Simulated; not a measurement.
# What PBE and RPA@PBE cost for Sb3Se3

Sb3Se3 has 6 atoms, and is taken here with a charge of +1 and with spin multiplicity 1. A run at the RPA@PBE/def2-TZVP level (294 basis functions) needed 17 s, on 4 threads of an AMD EPYC 7B13 (Zen 3), building on an earlier run. Every run below took under a minute.

Neighbour distances: Sb–Sb 3.02 Å, Sb–Se 2.41 to 2.85 Å. Single points, computed with an electronic-structure code. Settings: def2-TZVP (294 functions); no search from other starts; core potential; started from an earlier run. Hardware for each run: 4 threads of an AMD EPYC 7B13 (Zen 3).

| Method | Energy (hartree) | Correlation energy (hartree) | HOMO–LUMO gap (eV) | Wall time | Notes |
| --- | --- | --- | --- | --- | --- |
| PBE-D4 | −7924.33915 | – | 0.97 | 6.0 s | also forces |
| r²SCAN-D4 | −7925.64197 | – | 1.13 | 10 s |  |
| HF | −7917.25771 | – | 7.01 | 19 s |  |
| HSE06-D4 | −7924.58054 | – | 1.69 | 15 s |  |
| PBE0-D4 | −7924.57414 | – | 2.42 | 14 s |  |
| B2PLYP | −7923.62689 | – | – | 20 s | 39 frozen orbitals |
| MP2 | −7919.06649 | −1.80872 | – | 18 s | 39 frozen orbitals |
| RPA@PBE | −7919.64856 | −2.50583 | – | 17 s | 39 frozen orbitals |

No ratio to PBE-D4 is drawn for the higher levels, since the runs differ in settings.

The RPA@PBE run was launched with `dft run in.yaml --threads 4 --pin off --events-out ev --progress --plain --max-ram 4787MiB`.

Times are wall-clock times, each measured once on a shared host, where other jobs can slow it. The times of the program are those of a development build of December 2026. The results hold for the settings shown, and need not be converged.
